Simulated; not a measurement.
# C12H24Br3O3V: results and run times by method

C12H24Br3O3V has 43 atoms, and is taken here as neutral and with spin multiplicity 1. A run at the MP2/def2-SVP level (457 basis functions) took 22 s, on one NVIDIA H100 GPU and 4 threads of an AMD EPYC 7R13 (Zen 3), building on an earlier run. Every run below took under a minute.

Neighbour distances include: V–Br 2.41 to 2.46 Å, V–O 2.16 to 2.24 Å, C–O 1.45 to 1.47 Å, C–C 1.52 to 1.53 Å. Single points, computed with an electronic-structure code. Settings: no search from other starts. Hardware for each run: one NVIDIA H100 GPU and 4 threads of an AMD EPYC 7R13 (Zen 3).

| Method | Basis | Energy (hartree) | Correlation energy (hartree) | HOMO–LUMO gap (eV) | Wall time | Notes |
| --- | --- | --- | --- | --- | --- | --- |
| PBE-D4 | def2-TZVP (798 functions) | −9362.04951 | – | – | 9.0 s | density fitting; started from an earlier run |
| r²SCAN-D4 | def2-TZVP (798 functions) | −9363.82419 | – | – | 8.6 s | density fitting; started from an earlier run |
| HF | STO-3G (171 functions) | −9251.86929 | – | 13.24 | 2.5 s |  |
| CAM-B3LYP-D4 | def2-TZVP (798 functions) | −9364.38335 | – | 5.44 | 10 s | density fitting; started from an earlier run |
| LC-ωPBE | def2-TZVP (798 functions) | −9362.58391 | – | 7.83 | 13 s | density fitting; started from an earlier run |
| PBE0-D4 | def2-TZVP (798 functions) | −9362.39360 | – | 2.70 | 7.0 s | density fitting; started from an earlier run |
| MP2 | def2-SVP (457 functions) | −9354.90997 | −3.25114 | – | 22 s | 47 frozen orbitals; started from an earlier run |

No ratio to PBE-D4/def2-TZVP is drawn for the higher levels, because of different settings or a start from an earlier run.

The MP2/def2-SVP run was launched with `dft run in.yaml --threads 4 --pin off --events-out ev --progress --plain --max-ram 46080MiB --backend cuda --devices 0, --max-vram 37GiB`.

Each time is the wall time of a single run on a shared host, where other jobs can slow it. Other jobs may have used the GPU too. The times of the program are those of a development build of December 2026. The results hold for the settings shown, and need not be converged.
